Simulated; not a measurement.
C4H2ClN3 at 3 levels of theory: results, times and hardware

C4H2ClN3 (SMILES N#Cc1[nH]ncc1Cl) has 10 atoms, and is taken here as neutral and with spin multiplicity 1. A run at the CCSD(T)/def2-SVP level (126 basis functions) finished in 40 s, on 2 threads of an Arm Neoverse V1. Every run below took under a minute.

Neighbour distances include: C–Cl 1.72 Å, N–N 1.33 Å, C–N 1.16 to 1.37 Å, C–C 1.40 to 1.42 Å. Single points, run with an electronic-structure code. Each run used 2 threads of an Arm Neoverse V1.

Method   Basis                       Energy (hartree)  Correlation energy (hartree)  Wall time  Notes
MP2      def2-TZVPP (287 functions)  −776.95274        −1.39517                      15 s       12 frozen orbitals
CCSD(T)  def2-SVP (126 functions)    −776.23753        −1.20010                      40 s       12 frozen orbitals

No ratio is drawn from the two times, since the runs differ in settings.

Another geometry was used too. Neighbour distances include: C–Cl 1.70 Å, N–N 1.32 Å, C–N 1.15 to 1.36 Å, C–C 1.40 Å. Single point, computed with an electronic-structure code. Settings: def2-SVP (126 functions); no search from other starts. r²SCAN-D4 took 2.1 s on 2 threads of an Intel Xeon at 2.7 GHz. Result: energy −777.45469 hartree.

The CCSD(T)/def2-SVP run was launched with:
    dft run input.yaml --threads 2 --pin off --max-ram 5220MiB --events-out events.jsonl --progress --plain --runs-dir runs

Each time is the wall time of a single run on a shared host, where other jobs can slow it. The times of the program are those of a development build of December 2026. Unless noted, its times include a search for a lower state from other starts. The results hold for the settings shown, and need not be converged.
